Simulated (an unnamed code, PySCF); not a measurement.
# How long does PBE-QIDH take for C3H6BrF?

C3H6BrF has 11 atoms, and is taken here with a charge of +1 and with spin multiplicity 2. A run at the PBE-QIDH/cc-pVTZ-DK level (247 basis functions) finished in 59 s in the unnamed code, on 4 threads of an AMD EPYC 9R45 (Zen 5).

Neighbour distances: C–Br 1.94 Å, C–F 1.39 Å, C–C 1.51 to 1.52 Å, C–H 1.10 Å. Single point, computed with PySCF 2.14.0 (with in-house routines). Settings: ma-def2-TZVP (228 functions); unrestricted; density fitting; ωB97X-D3(BJ). Result: energy −2791.61840 hartree.

Another geometry was used too. Neighbour distances: C–Br 1.94 Å, C–F 1.39 Å, C–C 1.51 Å, C–H 1.09 Å. Single point with forces, computed with the unnamed code. Settings: cc-pVTZ-DK (247 functions); unrestricted. PBE-QIDH (13 frozen orbitals) took 59 s on 4 threads of an AMD EPYC 9R45 (Zen 5). Result: energy −2822.93983 hartree.

The PBE-QIDH/cc-pVTZ-DK run was launched with `dft run in.yaml --threads 4 --pin off --events-out ev --progress --plain --max-ram 10444MiB`.

Times are wall-clock times, each measured once on a host shared with other jobs, which makes it rough. The unnamed code was a development build of December 2026, and later builds may differ in speed. Unless noted, its times include a search for a lower state from other starts. The results hold for the settings shown, and need not be converged.
